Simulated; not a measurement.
# What PBE and CCSD(T) cost for SiH5OCl

SiH5OCl has 8 atoms, and is taken here as neutral and with spin multiplicity 1. A run at the CCSD(T)/def2-TZVPP level (185 basis functions) needed 37 s, on 2 threads of an Arm Neoverse V1. Every run below took under a minute.

Neighbour distances: Si–Cl 2.08 Å, Si–H 1.48 Å, O–H 0.96 Å. No bond of normal length joins SiH3Cl and H2O, which come within 2.70 Å. Single points, run with an electronic-structure code. Hardware for each run: 2 threads of an Arm Neoverse V1.

| Method | Basis | Energy (hartree) | Correlation energy (hartree) | HOMO–LUMO gap (eV) | Wall time | Notes |
| --- | --- | --- | --- | --- | --- | --- |
| LDA | def2-TZVPP (185 functions) | −824.78486 | – | – | 1.1 s |  |
| PBE-D4 | def2-TZVPP (185 functions) | −827.59890 | – | – | 2.0 s |  |
| B97M-V | def2-TZVPP (185 functions) | −827.80598 | – | – | 7.5 s |  |
| r²SCAN-D4 | def2-TZVPP (185 functions) | −827.92809 | – | – | 3.8 s |  |
| B3LYP-D4 | def2-TZVPP (185 functions) | −828.07596 | – | – | 2.7 s |  |
| PBE0-D4 | def2-TZVPP (185 functions) | −827.66932 | – | 8.52 | 2.6 s |  |
| ωB97M-V | def2-TZVPP (185 functions) | −827.94353 | – | – | 7.5 s |  |
| B2PLYP | def2-TZVPP (185 functions) | −827.72195 | – | – | 4.3 s | 11 frozen orbitals |
| MP2 | def2-QZVPP (347 functions) | −826.97572 | −0.63721 | – | 13 s | 11 frozen orbitals |
| RPA@PBE | def2-TZVPP (185 functions) | −827.26347 | −0.99054 | – | 3.6 s | 11 frozen orbitals |
| CCSD(T) | def2-TZVPP (185 functions) | −826.96246 | −0.64987 | – | 37 s | 11 frozen orbitals |

On like hardware and at like settings, B2PLYP/def2-TZVPP took about 2.2 times as long as PBE-D4/def2-TZVPP, RPA@PBE/def2-TZVPP about 1.8 times and CCSD(T)/def2-TZVPP about 19 times. No ratio to PBE-D4/def2-TZVPP is drawn for MP2/def2-QZVPP, since the runs differ in settings.

The CCSD(T)/def2-TZVPP run was launched with `dft run in.yaml --threads 2 --pin off --events-out ev --progress --plain --max-ram 4352MiB`.

Times are wall-clock times, each measured once on a host shared with other jobs, which makes it rough. The times of the program are those of a development build of December 2026. Unless noted, its times include a search for a lower state from other starts. Results belong to these settings; their convergence is not shown here.
